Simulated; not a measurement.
# The cost of calculations on Yb2Ge

The system is a crystal of composition Yb2Ge. A run at the r²SCAN level (3 atoms, 10×10×10 k mesh) needed 12 s, on 1 thread of an Intel Xeon 6975P-C (Granite Rapids). Every run below took under a minute.

Cell: 3 atoms, space group Fm-3m, edges of 5.000 Å, angles of 60°, 29.47 Å³ per atom. Single points with forces and stress, computed with an electronic-structure code. Settings: a 10×10×10 k mesh; no spin polarisation. Each run used 1 thread of an Intel Xeon 6975P-C (Granite Rapids).
- PBE (plane waves to 420 eV with PAW; also bands on a path, DOS, Bader charges, populations and fields on a grid): 26 s; no gap, pressure 0.0 GPa
- r²SCAN (plane waves to 500 eV with PAW): 12 s; no gap, pressure −1.1 GPa

No ratio is drawn from the two times, since the runs differ in settings.

The r²SCAN run was launched with `dft run input.yaml --threads 1 --pin off --max-ram 2560MiB --backend cpu --events-out ev --progress --plain --runs-dir out`.

Each time is the wall time of a single run on a shared host, where other jobs can slow it. The times of the program are those of a development build of December 2026. Results belong to these settings; their convergence is not shown here.
